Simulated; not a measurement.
# The cost of calculations on C2H2FS

C2H2FS (SMILES FC=[C]S) has 6 atoms, and is taken here as neutral and with spin multiplicity 2. A geometry optimisation at the PBE0-D4/6-31G* level (68 basis functions) needed 19 s, on 2 threads of an Arm Neoverse V1. Every run below took under a minute.

Neighbour distances at the start include: C–S 1.68 Å, C–F 1.37 Å, C–C 1.30 Å, S–H 1.34 Å. Geometry optimisations, computed with an electronic-structure code. Settings: unrestricted.
- BLYP-D4 (cc-pVDZ, 70 functions): 31 s on 1 thread of an Arm Neoverse V2; energy −575.31759 hartree, dipole 1.09 D
- PBE0-D4 (6-31G*, 68 functions): 19 s on 2 threads of an Arm Neoverse V1; energy −574.98998 hartree, dipole 1.16 D

No ratio is drawn from the two times, since the runs differ in hardware and settings.

Neighbour distances include: C–S 1.68 Å, C–F 1.37 Å, C–C 1.30 Å, S–H 1.34 Å. Single point, run with an electronic-structure code. Settings: def2-SVP (70 functions); unrestricted; no search from other starts. r²SCAN-D4 took 7.2 s on 1 thread of an AMD EPYC (Zen 3). Result: energy −574.96524 hartree.

The PBE0-D4/6-31G* run was launched with `dft run input.yaml --threads 2 --pin off --max-ram 3072MiB --backend cpu --events-out ev --progress --plain --runs-dir out`.

Times are wall-clock times, each measured once on a shared host, where other jobs can slow it. The times of the program are those of a development build of December 2026. Unless noted, its times include a search for a lower state from other starts. Results belong to these settings; their convergence is not shown here.
